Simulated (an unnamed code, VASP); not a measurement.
# PBE and HSE06 for Si31C32Te

The system is a supercell of composition Si31C32Te with a charge of +2 per cell. A run at the HSE06 level (64 atoms, 1×1×1 k mesh) finished in VASP, with 1 MPI rank on an Intel Xeon.

Cell: 64 atoms, edges of 8.714 Å, angles of 90°, 10.34 Å³ per atom. Single points with forces and populations, run with the unnamed code. Settings: no spin polarisation.

| Method | Basis | k mesh | Gap (eV) | Largest force (eV/Å) | Wall time | Hardware | Notes |
| --- | --- | --- | --- | --- | --- | --- | --- |
| PBE | PAW, 420 eV | 1×1×1 shifted | 2.34 | 0.066 | 38 s | 1 × NVIDIA H100 + 2 threads, AMD EPYC 7R13 (Zen 3) | symmetry off; also analysis of states |
| PBEsol | PAW, 420 eV | 3×3×3 | 1.15 | 0.219 | 33 s | 1 × NVIDIA H100 + 2 threads, AMD EPYC 7R13 (Zen 3) |  |
| r²SCAN | PAW, 500 eV | 1×1×1 shifted | 2.73 | 0.072 | 24 s | 7 threads, Arm Neoverse V2 | symmetry off; also analysis of states |

No ratio to PBE is drawn for r²SCAN, since the runs differ in hardware and settings.

The cell is the same as above. Single points with forces and stress, run with VASP 6.6.1. Settings: plane waves to 520 eV with PAW (C, Si, Te); a 1×1×1 k mesh; no spin polarisation.

| Method | Largest force (eV/Å) | Hardware | Notes |
| --- | --- | --- | --- |
| PBEsol | 0.310 | 1 MPI rank, Intel Xeon Platinum 8559C (Emerald Rapids) |  |
| HSE06 | 0.534 | 1 MPI rank, Intel Xeon | PRECFOCK = Fast; also fields on a grid |

Each step of the HSE06 run was launched with `mpirun -np 1 vasp_gam > vasp.out`.

Times are wall-clock times, each measured once on a shared host, where other jobs can slow it. Other jobs may have used the GPU too. The unnamed code was a development build of December 2026, and later builds may differ in speed. Gaps lie between the cell's highest filled and lowest empty level on the k mesh. The 1×1×1 mesh is coarse, and a denser one would cost more. Results belong to these settings; their convergence is not shown here.
